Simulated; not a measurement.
# What PBEsol and HSE06 cost for Si127Te

The system is a supercell of composition Si127Te with a charge of +2 per cell. A run at the HSE06 level (128 atoms, 1×1×1 shifted k mesh) took 59 s, on one NVIDIA GB200 GPU and 8 threads of an Arm Neoverse V2. Every run below took under a minute.

Cell: 128 atoms, edges of 15.366 Å, angles of 60°, 20.04 Å³ per atom. Single point with forces, populations and analysis of states, computed with an electronic-structure code. Settings: plane waves to 420 eV with PAW; a 1×1×1 shifted k mesh; no spin polarisation; symmetry off. HSE06 took 59 s on one NVIDIA GB200 GPU and 8 threads of an Arm Neoverse V2. Result: gap 1.15 eV, largest force 0.096 eV/Å.

Starting cell: 128 atoms, edges of 15.366 Å, angles of 60°, 20.04 Å³ per atom. Its atoms' positions may differ from those above. Relaxation of the atoms, computed with an electronic-structure code. Further output: populations. Settings: plane waves to 420 eV with PAW; a 1×1×1 shifted k mesh; no spin polarisation; symmetry off. PBEsol took 6.1 s on one NVIDIA GB200 GPU and 8 threads of an Arm Neoverse V2. Result: gap 0.44 eV.

The HSE06 run was launched with `dft run in.yaml --threads 8 --pin off --max-ram 118750MiB --runs-dir r --events-out ev --progress --plain --backend cuda --devices 0, --max-vram 170GiB`.

Each time is the wall time of a single run on a host shared with other jobs, which makes it rough. Other jobs may have used the GPU too. The times of the program are those of a development build of December 2026. Gaps lie between the cell's highest filled and lowest empty level on the k mesh. Results belong to these settings; their convergence is not shown here.
